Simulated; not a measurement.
# Timings for CH7B2ClSi: PBE, CCSD(T) and more

CH7B2ClSi (SMILES BC([SiH3])BCl) has 12 atoms, and is taken here as neutral and with spin multiplicity 1. A run at the CCSD(T)/def2-TZVPP level (275 basis functions) finished in 3.1 min, on 4 threads of an Arm Neoverse V1.

Neighbour distances include: B–Cl 1.75 Å, Si–C 1.91 Å, B–C 1.53 to 1.54 Å, Si–H 1.48 to 1.49 Å. Single points, run with an electronic-structure code. Hardware for each run: 4 threads of an Arm Neoverse V1.

| Method | Basis | Energy (hartree) | Correlation energy (hartree) | HOMO–LUMO gap (eV) | Dipole (D) | Wall time | Notes |
| --- | --- | --- | --- | --- | --- | --- | --- |
| PBE-D4 | def2-TZVPP (275 functions) | −841.30115 | – | 4.85 | 1.38 | 3.8 s | also forces |
| r²SCAN-D4 | def2-TZVPP (275 functions) | −841.66897 | – | 5.51 | 1.39 | 7.0 s | also forces |
| B3LYP-D4 | def2-TZVPP (275 functions) | −841.85446 | – | 6.78 | 1.36 | 7.5 s | also forces |
| PBE0-D4 | def2-TZVPP (275 functions) | −841.39408 | – | 7.19 | – | 4.6 s |  |
| ωB97X-V | def2-TZVPP (275 functions) | −841.65288 | – | 11.80 | – | 11 s |  |
| B2PLYP | def2-TZVPP (275 functions) | −841.43867 | – | – | – | 7.5 s | 13 frozen orbitals |
| MP2 | def2-QZVPP (521 functions) | −840.60030 | −0.74617 | – | – | 30 s | 13 frozen orbitals |
| CCSD(T) | def2-TZVPP (275 functions) | −840.61982 | −0.79165 | – | – | 3.1 min | 13 frozen orbitals |

At the same numerical settings on the same kind of machine, r²SCAN-D4/def2-TZVPP took about 1.9 times as long as PBE-D4/def2-TZVPP, and B3LYP-D4/def2-TZVPP about 2.0 times. No ratio to PBE-D4/def2-TZVPP is drawn for the other higher levels, since the runs differ in settings.

The CCSD(T)/def2-TZVPP run was launched with `dft run in.yaml --threads 4 --pin off --events-out ev --progress --plain --max-ram 10444MiB`.

Each time is the wall time of a single run on a host shared with other jobs, which makes it rough. The program was a development build of December 2026, and later builds may differ in speed. Unless noted, its times include a search for a lower state from other starts. The results hold for the settings shown, and need not be converged.
